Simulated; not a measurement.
# How long does CCSD(T) take for Li4H4?

Li4H4 has 8 atoms, and is taken here with a charge of −1 and with spin multiplicity 2. A run at the CCSD(T)/def2-TZVPD level (104 basis functions) took 9.0 s, on 4 threads of an Arm Neoverse V1, building on an earlier run. Every run below took under ten seconds.

Neighbour distances: Li–Li 2.49 Å, Li–H 1.83 Å. Single points, run with an electronic-structure code. Settings: def2-TZVPD (104 functions); unrestricted. Each run used 4 threads of an Arm Neoverse V1.

| Method | Energy (hartree) | Correlation energy (hartree) | Wall time | Notes |
| --- | --- | --- | --- | --- |
| PBE-D4 | −32.42394 | – | 1.4 s | no search from other starts; started from an earlier run |
| r²SCAN-D4 | −32.49690 | – | 2.8 s | no search from other starts; started from an earlier run |
| PBE0-D4 | −32.44442 | – | 5.5 s |  |
| CCSD(T) | −32.42320 | −0.28409 | 9.0 s | no frozen orbitals; no search from other starts; started from an earlier run |

No ratio to PBE-D4 is drawn for r²SCAN-D4, PBE0-D4 or CCSD(T), because of different settings or a start from an earlier run. The highest filled level lies above zero in at least one run, where the extra charge is then held only by the finite basis.

The CCSD(T) run was launched with `dft run in.yaml --threads 4 --pin off --events-out ev --progress --plain --max-ram 3916MiB`.

Each time is the wall time of a single run on a host shared with other jobs, which makes it rough. The times of the program are those of a development build of December 2026. Unless noted, its times include a search for a lower state from other starts. The results hold for the settings shown, and need not be converged.
